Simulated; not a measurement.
# Na5H5: results and run times by method

Na5H5 has 10 atoms, and is taken here as neutral and with spin multiplicity 3, which need not be its ground state. A run at the PBE0-D4/def2-TZVP level (190 basis functions) needed 21 s, on 4 threads of an Arm Neoverse V1. Every run below took under a minute.

Neighbour distances: Na–Na 3.76 Å, Na–H 2.02 to 2.03 Å. Single points, run with an electronic-structure code. Settings: def2-TZVP (190 functions); unrestricted; no search from other starts. Each one ran with 4 threads of an Arm Neoverse V1.

| Method | Energy (hartree) | Wall time | Notes |
| --- | --- | --- | --- |
| PBE-D4 | −813.72241 | 17 s | started from an earlier run |
| r²SCAN-D4 | −814.15318 | 19 s | started from an earlier run |
| PBE0-D4 | −813.78098 | 21 s |  |

No ratio to PBE-D4 is drawn for r²SCAN-D4 or PBE0-D4, because of different settings or a start from an earlier run.

The PBE0-D4 run was launched with `dft run in.yaml --threads 4 --pin off --events-out ev --progress --plain --max-ram 3916MiB`.

Times are wall-clock times, each measured once on a host shared with other jobs, which makes it rough. The times of the program are those of a development build of December 2026. Results belong to these settings; their convergence is not shown here.
